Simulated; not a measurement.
# Timings for Si2NHClF: HF and r²SCAN

Si2NHClF (SMILES N=[Si](F)[Si]Cl) has 6 atoms, and is taken here as neutral and with spin multiplicity 1. A run at the r²SCAN-D4/def2-SVP level (87 basis functions) took 1.4 s, on 1 thread of an Intel Xeon 6975P-C (Granite Rapids). Every run below took under ten seconds.

Neighbour distances include: Si–Cl 2.08 Å, Si–Si 2.30 Å, Si–F 1.64 Å, Si–N 1.62 Å. Single points, run with an electronic-structure code. Each one ran with 1 thread of an Intel Xeon 6975P-C (Granite Rapids).

| Method | Basis | Energy (hartree) | HOMO–LUMO gap (eV) | Wall time | Notes |
| --- | --- | --- | --- | --- | --- |
| r²SCAN-D4 | def2-SVP (87 functions) | −1193.79397 | 1.52 | 1.4 s | no search from other starts |
| HF | STO-3G (38 functions) | −1178.07287 | – | 0.20 s |  |

No cost ratio is given, since the runs differ in settings.

The r²SCAN-D4/def2-SVP run was launched with `dft run input.yaml --threads 1 --pin off --max-ram 2610MiB --events-out events.jsonl --progress --plain --runs-dir runs`.

Times are wall-clock times, each measured once on a shared host, where other jobs can slow it. The program was a development build of December 2026, and later builds may differ in speed. Unless noted, its times include a search for a lower state from other starts. Results belong to these settings; their convergence is not shown here.
